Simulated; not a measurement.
# Timings for CH2F3LiSi: HF and r²SCAN

CH2F3LiSi has 8 atoms, and is taken here as neutral and with spin multiplicity 1. A run at the r²SCAN-D4/def2-SVP level (93 basis functions) finished in 4.2 s, on 1 thread of an Arm Neoverse V1. Every run below took under ten seconds.

Neighbour distances include: Si–F 1.63 Å, Si–C 1.96 Å, Li–Si 2.43 Å, C–F 1.43 Å. Single points, computed with an electronic-structure code. Hardware for each run: 1 thread of an Arm Neoverse V1.

| Method | Basis | Energy (hartree) | Wall time | Notes |
| --- | --- | --- | --- | --- |
| r²SCAN-D4 | def2-SVP (93 functions) | −635.41870 | 4.2 s | no search from other starts |
| HF | STO-3G (36 functions) | −625.70331 | 0.26 s |  |

No ratio is drawn from the two times, since the runs differ in settings.

The r²SCAN-D4/def2-SVP run was launched with `dft run input.yaml --threads 1 --pin off --max-ram 2610MiB --events-out events.jsonl --progress --plain --runs-dir runs`.

Times are wall-clock times, each measured once on a host shared with other jobs, which makes it rough. The times of the program are those of a development build of December 2026. Unless noted, its times include a search for a lower state from other starts. Results belong to these settings; their convergence is not shown here.
